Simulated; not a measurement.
# What r²SCAN and CCSD(T) cost for LiSiNHTe

LiSiNHTe (SMILES [NH][Si]1=[Te+][Li-]1) has 5 atoms, and is taken here as neutral and with spin multiplicity 2. A run at the CCSD(T)/def2-SVP level (72 basis functions) needed 21 s, on 1 thread of an Arm Neoverse V1. Every run below took under a minute.

Neighbour distances include: Si–Te 2.45 Å, Li–Te 2.55 Å, Si–N 1.60 Å, Li–Si 2.63 Å. Single points, run with an electronic-structure code. Settings: unrestricted; core potential. Each run used 1 thread of an Arm Neoverse V1.
- MP2 (def2-TZVPP, 156 functions; 10 frozen orbitals): 30 s; energy −619.27824 hartree, correlation energy −0.80634 hartree
- CCSD(T) (def2-SVP, 72 functions; 10 frozen orbitals): 21 s; energy −618.68882 hartree, correlation energy −0.40967 hartree

No cost ratio is given, since the runs differ in settings.

Another geometry was used too. Neighbour distances include: Si–Te 2.50 Å, Li–Te 2.60 Å, Si–N 1.62 Å, Li–Si 2.57 Å. Single point, computed with an electronic-structure code. Settings: def2-SVP (72 functions); unrestricted; no search from other starts; core potential. r²SCAN-D4 took 5.4 s on 1 thread of an Arm Neoverse V1. Result: energy −620.31004 hartree.

The CCSD(T)/def2-SVP run was launched with `dft run input.yaml --threads 1 --pin off --max-ram 2610MiB --events-out events.jsonl --progress --plain --runs-dir runs`.

Each time is the wall time of a single run on a shared host, where other jobs can slow it. The times of the program are those of a development build of December 2026. Unless noted, its times include a search for a lower state from other starts. Results belong to these settings; their convergence is not shown here.
